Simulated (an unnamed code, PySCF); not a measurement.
How long does PBE0 take for C4H9NO2?

C4H9NO2 (SMILES C=NCOCOC) has 16 atoms, and is taken here as neutral and with spin multiplicity 1. A TDDFT calculation at the PBE0/def2-SVPD level (218 basis functions) finished in 31 s in PySCF, on 1 thread of an Arm Neoverse V1.

Neighbour distances: C–O 1.39 to 1.42 Å, C–N 1.25 to 1.41 Å, C–H 1.08 to 1.10 Å. Single points, run with the unnamed code. Hardware for each run: 4 threads of an Arm Neoverse V2.

Method     Basis                     Energy (hartree)  Notes
r²SCAN-D4  def2-SVP (143 functions)  −362.50953        no search from other starts
HF         STO-3G (44 functions)     −356.23342

Another geometry was used too. Neighbour distances: C–O 1.39 to 1.42 Å, C–N 1.25 to 1.42 Å, C–H 1.08 to 1.10 Å. TDDFT calculation with polarisability, run with PySCF 2.14.0 (with in-house routines). Settings: def2-SVPD (218 functions); density fitting. PBE0 (6 singlets and 2 triplets) took 31 s on 1 thread of an Arm Neoverse V1. Result: lowest singlet excitation 4.96 eV, HOMO–LUMO gap 6.96 eV.

The r²SCAN-D4/def2-SVP run was launched with:
    dft run input.yaml --threads 4 --pin off --max-ram 7830MiB --events-out events.jsonl --progress --plain --runs-dir runs

Times are wall-clock times, each measured once on a shared host, where other jobs can slow it. Results belong to these settings; their convergence is not shown here.
